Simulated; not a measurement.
# How long does PBE0 take for CH7BGaN?

CH7BGaN (SMILES CB[NH][GaH2]) has 11 atoms, and is taken here as neutral and with spin multiplicity 3, which need not be its ground state. A run at the PBE0/def2-TZVPD level (228 basis functions) finished in 32 s, on 2 threads of an Intel Xeon 6975P-C (Granite Rapids).

Neighbour distances include: Ga–N 1.86 Å, B–N 1.41 Å, B–C 1.58 Å, Ga–H 1.56 to 1.57 Å. Single point, run with an electronic-structure code. Settings: def2-TZVPD (228 functions); unrestricted. PBE0 took 32 s on 2 threads of an Intel Xeon 6975P-C (Granite Rapids). Result: energy −2046.26254 hartree.

Neighbour distances include: Ga–N 1.86 Å, B–N 1.41 Å, B–C 1.58 Å, Ga–H 1.56 to 1.57 Å. Single point, run with an electronic-structure code. Settings: def2-SVP (109 functions); unrestricted; no search from other starts. r²SCAN-D4 took 2.2 s on 2 threads of an Intel Xeon 6975P-C (Granite Rapids). Result: energy −2046.21515 hartree.

The PBE0/def2-TZVPD run was launched with `dft run input.yaml --threads 2 --pin off --max-ram 4350MiB --events-out events.jsonl --progress --plain --runs-dir runs`.

Times are wall-clock times, each measured once on a shared host, where other jobs can slow it. The program was a development build of December 2026, and later builds may differ in speed. Unless noted, its times include a search for a lower state from other starts. The results hold for the settings shown, and need not be converged.
